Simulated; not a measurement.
# Timings for C2H5AlGe: HF and r²SCAN

C2H5AlGe has 9 atoms, and is taken here as neutral and with spin multiplicity 1. A run at the r²SCAN-D4/def2-SVP level (103 basis functions) needed 2.7 s, on 2 threads of an Intel Xeon at 2.5 GHz (Skylake/Cascade Lake). Every run below took under ten seconds.

Neighbour distances include: Al–Ge 2.89 Å, Ge–C 1.80 Å, Al–C 1.97 to 1.99 Å, Al–H 1.56 Å. Single points, run with an electronic-structure code. Hardware for each run: 2 threads of an Intel Xeon at 2.5 GHz (Skylake/Cascade Lake).

| Method | Basis | Energy (hartree) | HOMO–LUMO gap (eV) | Wall time | Notes |
| --- | --- | --- | --- | --- | --- |
| r²SCAN-D4 | def2-SVP (103 functions) | −2398.11035 | 2.04 | 2.7 s | no search from other starts |
| HF | STO-3G (42 functions) | −2368.39237 | – | 0.74 s |  |

No ratio is drawn from the two times, since the runs differ in settings.

The r²SCAN-D4/def2-SVP run was launched with `dft run input.yaml --threads 2 --pin off --max-ram 4350MiB --events-out events.jsonl --progress --plain --runs-dir runs`.

Times are wall-clock times, each measured once on a host shared with other jobs, which makes it rough. The program was a development build of December 2026, and later builds may differ in speed. Unless noted, its times include a search for a lower state from other starts. The results hold for the settings shown, and need not be converged.
